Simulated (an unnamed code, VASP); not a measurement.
# The cost of calculations on Ca3MgO4

The system is a periodic cell of composition Ca3MgO4. A run at the HSE06 level (64 atoms, 1×1×1 k mesh) took 14 min in VASP, on one NVIDIA H100 GPU and 4 MPI ranks on an AMD EPYC 7R13 (Zen 3).

Cell: 64 atoms, space group P1, edges of 9.305 Å, angles of 90°, 12.59 Å³ per atom. Single point with forces, stress and fields on a grid, run with VASP 6.6.1. Settings: plane waves to 520 eV with PAW (Ca_sv, Mg, O); a 1×1×1 k mesh; no spin polarisation. HSE06 (PRECFOCK = Fast) took 14 min on one NVIDIA H100 GPU and 4 MPI ranks on an AMD EPYC 7R13 (Zen 3). Result: gap 5.68 eV, pressure 3.0 GPa, largest force 0.169 eV/Å.

The time of HSE06 includes a first step with PBE, which took 5.2 min. A busy host probably lengthened the run of HSE06.

Starting cell: 64 atoms, space group P1, edges of 9.259 Å, angles of 90°, 12.40 Å³ per atom. Relaxation of the atoms and part of the cell, computed with the unnamed code. Further output: populations. Settings: plane waves to 420 eV with PAW; a 1×1×1 shifted k mesh; no spin polarisation; symmetry off; PBEsol. Result: relaxed volume 12.59 Å³/atom, gap 4.58 eV.

Each step of the HSE06 run was launched with `mpirun -np 4 vasp_gam > vasp.out`.

Times are wall-clock times, each measured once on a host shared with other jobs, which makes it rough. Other jobs may have used the GPU too. Gaps are read on the k mesh, which can miss the band edges. The results hold for the settings shown, and need not be converged.
